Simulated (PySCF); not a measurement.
# What KT2 and PBE0 cost for C5H8OS

C5H8OS (SMILES C#CCS(=O)CC) has 15 atoms, and is taken here as neutral and with spin multiplicity 1. An NMR calculation at the PBE0/pcSseg-1 level (166 basis functions) finished in 32 s in PySCF, on 1 thread of an Arm Neoverse N1. Every run below took under a minute.

Neighbour distances: S–O 1.46 Å, C–S 1.86 to 1.88 Å, C–C 1.20 to 1.52 Å, C–H 1.05 to 1.09 Å. NMR calculations, run with PySCF 2.14.0 (with in-house routines). Settings: pcSseg-1 (166 functions); density fitting. Each one ran with 1 thread of an Arm Neoverse N1.

| Method | Mean C shielding (ppm) | Mean H shielding (ppm) | HOMO–LUMO gap (eV) | Wall time | Notes |
| --- | --- | --- | --- | --- | --- |
| KT2 | 132.0 | 29.24 | 4.52 | 44 s |  |
| PBE0 | 130.7 | 29.36 | 6.72 | 32 s | also field gradients |

No ratio is drawn from the two times, since the runs differ in settings.

Each time is the wall time of a single run on a host shared with other jobs, which makes it rough. Results belong to these settings; their convergence is not shown here.
